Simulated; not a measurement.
# The cost of calculations on Mg16Si16P31

The system is a supercell of composition Mg16Si16P31 with a charge of +3 per cell. A run at the HSE06 level (63 atoms, 1×1×1 shifted k mesh) took 23 s, on one NVIDIA GB300 GPU and 8 threads of an Arm Neoverse V2. Every run below took under a minute.

Cell: 63 atoms, edges of 11.466, 11.466 and 10.082 Å, angles of 90°, 21.04 Å³ per atom. Single point with forces, populations and analysis of states, computed with an electronic-structure code. Settings: plane waves to 420 eV with PAW; a 1×1×1 shifted k mesh; no spin polarisation; symmetry off. HSE06 took 23 s on one NVIDIA GB300 GPU and 8 threads of an Arm Neoverse V2. Result: gap 1.83 eV, largest force 0.221 eV/Å.

Starting cell: 63 atoms, edges of 11.466, 11.466 and 10.082 Å, angles of 90°, 21.04 Å³ per atom. Its atoms' positions may differ from those above. Relaxation of the atoms, run with an electronic-structure code. Further output: populations. Settings: plane waves to 420 eV with PAW; a 1×1×1 shifted k mesh; no spin polarisation; symmetry off. PBEsol took 8.5 s on one NVIDIA GB300 GPU and 8 threads of an Arm Neoverse V2. Result: gap 1.16 eV.

The HSE06 run was launched with `dft run in.yaml --threads 8 --pin off --max-ram 118750MiB --runs-dir r --events-out ev --progress --plain --backend cuda --devices 0,`.

Times are wall-clock times, each measured once on a shared host, where other jobs can slow it. Other jobs may have used the GPU too. The times of the program are those of a development build of December 2026. Gaps lie between the cell's highest filled and lowest empty level on the k mesh. The results hold for the settings shown, and need not be converged.
